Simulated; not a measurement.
# The cost of calculations on CH5NOSi

CH5NOSi (SMILES C=N[SiH2]O) has 9 atoms, and is taken here as neutral and with spin multiplicity 3, which need not be its ground state. A run at the PBE0/def2-TZVPD level (202 basis functions) took 9.3 s, on 2 threads of an Arm Neoverse V2. Every run below took under ten seconds.

Neighbour distances include: Si–O 1.66 Å, Si–N 1.75 Å, C–N 1.26 Å, Si–H 1.49 Å. Single point, run with an electronic-structure code. Settings: def2-TZVPD (202 functions); unrestricted. PBE0 took 9.3 s on 2 threads of an Arm Neoverse V2. Result: energy −460.25700 hartree.

Another geometry was used too. Neighbour distances include: Si–O 1.62 Å, Si–N 1.74 Å, C–N 1.25 Å, Si–H 1.46 Å. Single point, run with an electronic-structure code. Settings: def2-SVP (85 functions); unrestricted; no search from other starts. r²SCAN-D4 took 3.6 s on 2 threads of an Arm Neoverse V2. Result: energy −460.14058 hartree.

The PBE0/def2-TZVPD run was launched with `dft run input.yaml --threads 2 --pin off --max-ram 5220MiB --events-out events.jsonl --progress --plain --runs-dir runs`.

Times are wall-clock times, each measured once on a host shared with other jobs, which makes it rough. The program was a development build of December 2026, and later builds may differ in speed. Unless noted, its times include a search for a lower state from other starts. Results belong to these settings; their convergence is not shown here.
